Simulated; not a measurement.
# What PBE and CCSD(T) cost for LaH3O3

LaH3O3 has 7 atoms, and is taken here as neutral and with spin multiplicity 1. A run at the CCSD(T)/def2-TZVPP level (191 basis functions) finished in 53 s, on 4 threads of an Arm Neoverse V2, building on an earlier run. Every run below took under a minute.

Neighbour distances: La–O 2.19 to 2.55 Å, O–O 1.49 Å, La–H 2.18 to 2.53 Å, O–H 0.96 to 1.01 Å. Single points, run with an electronic-structure code. Settings: no search from other starts; core potential; started from an earlier run. Each one ran with 4 threads of an Arm Neoverse V2.

| Method | Basis | Energy (hartree) | Correlation energy (hartree) | HOMO–LUMO gap (eV) | Dipole (D) | Wall time | Notes |
| --- | --- | --- | --- | --- | --- | --- | --- |
| PBE-D4 | def2-TZVP (151 functions) | −258.92796 | – | 2.36 | 7.06 | 1.2 s | also forces |
| B97M-V | def2-TZVP (151 functions) | −259.06871 | – | 2.68 | – | 9.0 s |  |
| r²SCAN-D4 | def2-TZVP (151 functions) | −259.03850 | – | 2.98 | – | 2.2 s |  |
| PBE0-D4 | def2-TZVP (151 functions) | −258.88461 | – | 4.30 | – | 1.4 s |  |
| B2PLYP | def2-TZVP (151 functions) | −258.88720 | – | – | – | 2.1 s | 3 frozen orbitals |
| CCSD(T) | def2-TZVPP (191 functions) | −258.58822 | −1.05696 | – | – | 53 s | 3 frozen orbitals |

No ratio to PBE-D4/def2-TZVP is drawn for the higher levels, since the runs differ in settings.

The CCSD(T)/def2-TZVPP run was launched with `dft run in.yaml --threads 4 --pin off --events-out ev --progress --plain --max-ram 3916MiB`.

Times are wall-clock times, each measured once on a shared host, where other jobs can slow it. The program was a development build of December 2026, and later builds may differ in speed. Results belong to these settings; their convergence is not shown here.
